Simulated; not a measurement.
# The cost of calculations on C3HBF

C3HBF (SMILES F[B][C]1[C][CH]1) has 6 atoms, and is taken here as neutral and with spin multiplicity 2. A run at the CCSD(T)/def2-SVP level (75 basis functions) took 15 s, on 1 thread of an Arm Neoverse V1.

Neighbour distances: B–F 1.29 Å, C–C 1.35 to 1.53 Å, B–C 1.39 Å, C–H 1.08 Å. Single points, run with an electronic-structure code. Settings: unrestricted. Hardware for each run: 1 thread of an Arm Neoverse V1.

| Method | Basis | Energy (hartree) | Correlation energy (hartree) | Wall time | Notes |
| --- | --- | --- | --- | --- | --- |
| MP2 | def2-TZVPP (169 functions) | −239.00379 | −0.75229 | 7.8 s | 5 frozen orbitals |
| CCSD(T) | def2-SVP (75 functions) | −238.62162 | −0.65431 | 15 s | 5 frozen orbitals |

No ratio is drawn from the two times, since the runs differ in settings.

Another geometry was used too. Neighbour distances: B–F 1.29 Å, C–C 1.35 to 1.53 Å, B–C 1.38 Å, C–H 1.06 Å. Single point, run with an electronic-structure code. Settings: def2-SVP (75 functions); unrestricted; no search from other starts. r²SCAN-D4 took 3.6 s on 1 thread of an Arm Neoverse V1. Result: energy −239.13908 hartree.

The CCSD(T)/def2-SVP run was launched with `dft run input.yaml --threads 1 --pin off --max-ram 2610MiB --events-out events.jsonl --progress --plain --runs-dir runs`.

Times are wall-clock times, each measured once on a shared host, where other jobs can slow it. The program was a development build of December 2026, and later builds may differ in speed. Unless noted, its times include a search for a lower state from other starts. The results hold for the settings shown, and need not be converged.
